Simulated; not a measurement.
V2F6 at 6 levels of theory: results, times and hardware

V2F6 has 8 atoms, and is taken here as neutral and with spin multiplicity 1. A run at the MP2/def2-TZVP level (276 basis functions) took 65 s, on 4 threads of an Arm Neoverse V2, building on an earlier run.

Neighbour distances: V–V 2.28 Å, V–F 1.70 to 1.72 Å. Single points, run with an electronic-structure code. Settings: def2-TZVP (276 functions); no search from other starts; started from an earlier run. Hardware for each run: 4 threads of an Arm Neoverse V2.

Method     Energy (hartree)  Correlation energy (hartree)  HOMO–LUMO gap (eV)  Wall time  Notes
BLYP-D4    −2487.76824       –                             0.07                4.1 s
revPBE-D4  −2487.30740       –                             0.03                3.9 s
r²SCAN-D4  −2487.38496       –                             0.34                8.0 s
HF         −2482.78734       –                             13.32               31 s
PBE0-D4    −2486.61884       –                             2.55                15 s
MP2        −2485.10643       −2.31906                      –                   65 s       16 frozen orbitals

No ratio to BLYP-D4 is drawn for r²SCAN-D4, PBE0-D4 or MP2, because of a start from an earlier run.

The MP2 run was launched with:
    dft run in.yaml --threads 4 --pin off --events-out ev --progress --plain --max-ram 4787MiB

Each time is the wall time of a single run on a host shared with other jobs, which makes it rough. The times of the program are those of a development build of December 2026. The results hold for the settings shown, and need not be converged.
